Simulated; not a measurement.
# PdF4 at 2 levels of theory: results, times and hardware

The system is a crystal of composition PdF4. A relaxation of cell and atoms at the r²SCAN+rVV10 level (5 atoms, 10×10×10 k mesh) took 2.5 min, on 2 threads of an Intel Xeon 6975P-C (Granite Rapids). Every run below took under five minutes.

Starting cell: 5 atoms, space group I4/m, edges of 5.257 Å, angles of 93.8°, 93.8° and 150.2°, 13.98 Å³ per atom. Relaxation of cell and atoms, computed with an electronic-structure code. Further output: fields on a grid. Settings: plane waves to 500 eV with PAW; a 10×10×10 k mesh; no spin polarisation. r²SCAN+rVV10 took 2.5 min on 2 threads of an Intel Xeon 6975P-C (Granite Rapids). Result: relaxed volume 11.30 Å³/atom, no gap.

Starting cell: 5 atoms, space group I4/m, edges of 4.601 Å, angles of 99.2°, 99.2° and 132.7°, 13.11 Å³ per atom. Relaxation of cell and atoms, computed with an electronic-structure code. Further output: populations. Settings: plane waves to 420 eV with PAW; a 6×6×6 k mesh; spin-polarised. PBE took 3.3 min on 1 thread of an Arm Neoverse V2. Result: relaxed volume 14.53 Å³/atom, no gap, net moment 1.99 μB.

The r²SCAN+rVV10 run was launched with `dft run input.yaml --threads 2 --pin off --max-ram 2211MiB --backend cpu --events-out ev --progress --plain --runs-dir out`.

Times are wall-clock times, each measured once on a host shared with other jobs, which makes it rough. The program was a development build of December 2026, and later builds may differ in speed. Results belong to these settings; their convergence is not shown here.
